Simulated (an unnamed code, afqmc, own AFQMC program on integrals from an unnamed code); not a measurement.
# BGeH: results and run times by method

BGeH has 3 atoms, and is taken here as neutral and with spin multiplicity 3, which need not be its ground state. A run at the CCSD(T)/def2-QZVPP level (176 basis functions) needed 15 s in the unnamed code, on one NVIDIA H100 GPU and 1 thread of an AMD EPYC 7R13 (Zen 3).

Neighbour distances: B–Ge 1.94 Å, B–H 1.19 Å. Single points, run with the unnamed code.

| Method | Basis | Energy (hartree) | Correlation energy (hartree) | Wall time | Hardware | Notes |
| --- | --- | --- | --- | --- | --- | --- |
| PBE | cc-pVDZ (46 functions) | −2101.95631 | – | 0.75 s | 1 thread, AMD EPYC 7R13 (Zen 3) | unrestricted |
| r²SCAN | cc-pVDZ (46 functions) | −2102.28434 | – | 1.9 s | 1 thread, AMD EPYC 7R13 (Zen 3) | unrestricted |
| HF | cc-pVDZ (46 functions) | −2100.51856 | – | 0.66 s | 1 thread, AMD EPYC 7R13 (Zen 3) | unrestricted |
| B3LYP | cc-pVDZ (46 functions) | −2102.36555 | – | 1.1 s | 1 thread, AMD EPYC 7R13 (Zen 3) | unrestricted |
| PBE0 | cc-pVDZ (46 functions) | −2102.01502 | – | 1.1 s | 1 thread, AMD EPYC 7R13 (Zen 3) | unrestricted |
| ωB97M-V | cc-pVDZ (46 functions) | −2102.18402 | – | 3.9 s | 1 thread, AMD EPYC 7R13 (Zen 3) | unrestricted |
| B2PLYP | cc-pVDZ (46 functions) | −2101.86409 | – | 1.2 s | 1 thread, AMD EPYC 7R13 (Zen 3) | 15 frozen orbitals; unrestricted |
| RPA@PBE | cc-pVDZ (46 functions) | −2100.75774 | −0.26128 | 1.0 s | 1 thread, AMD EPYC 7R13 (Zen 3) | 15 frozen orbitals; unrestricted |
| CCSD(T) | cc-pVDZ (46 functions) | −2100.67769 | −0.15912 | 1.9 s | 1 thread, AMD EPYC 7R13 (Zen 3) | 15 frozen orbitals; unrestricted |
| CCSD(T) | def2-QZVPP (176 functions) | −2100.79341 | −0.19560 | 15 s | 1 × NVIDIA H100 + 1 thread, AMD EPYC 7R13 (Zen 3) | 15 frozen orbitals; unrestricted |
| CCSDT(Q) | cc-pVDZ (46 functions) | −2100.67935 | −0.16079 | 6.5 s | 1 thread, AMD EPYC 7R13 (Zen 3) | 15 frozen orbitals; unrestricted |
| CCSDTQ | cc-pVDZ (46 functions) | −2100.67940 | −0.16083 | 18 s | 1 × NVIDIA H100 + 2 threads, AMD EPYC 7R13 (Zen 3) | 15 frozen orbitals; unrestricted |
| full CI | cc-pVDZ (46 functions) | −2100.67931 | – | 54 s | 1 × NVIDIA H100 + 2 threads, AMD EPYC 7R13 (Zen 3) | 15 frozen orbitals; restricted open-shell |

No ratio to PBE/cc-pVDZ is drawn for the higher levels, because of different hardware or settings or searches for a lower state. CCSDTQ/cc-pVDZ lies 1.71 millihartree below CCSD(T)/cc-pVDZ.

The geometry is the same as above. Single point, computed with afqmc (an in-house AFQMC program). Settings: cc-pVDZ (46 functions); unrestricted; 8 correlated electrons; integrals made beforehand. AFQMC/HF (phaseless, with the HF trial state; statistical error 1.94 millihartree) result: energy −2100.67416 hartree.

The CCSD(T)/def2-QZVPP run was launched with `dft run in.yaml --threads 1 --pin off --events-out ev --progress --plain --max-ram 15360MiB --backend cuda --devices 0, --max-vram 18GiB`.

Each time is the wall time of a single run on a shared host, where other jobs can slow it. Other jobs may have used the GPU too. The times of the unnamed code are those of a development build of December 2026. Unless noted, its times include a search for a lower state from other starts. Results belong to these settings; their convergence is not shown here.
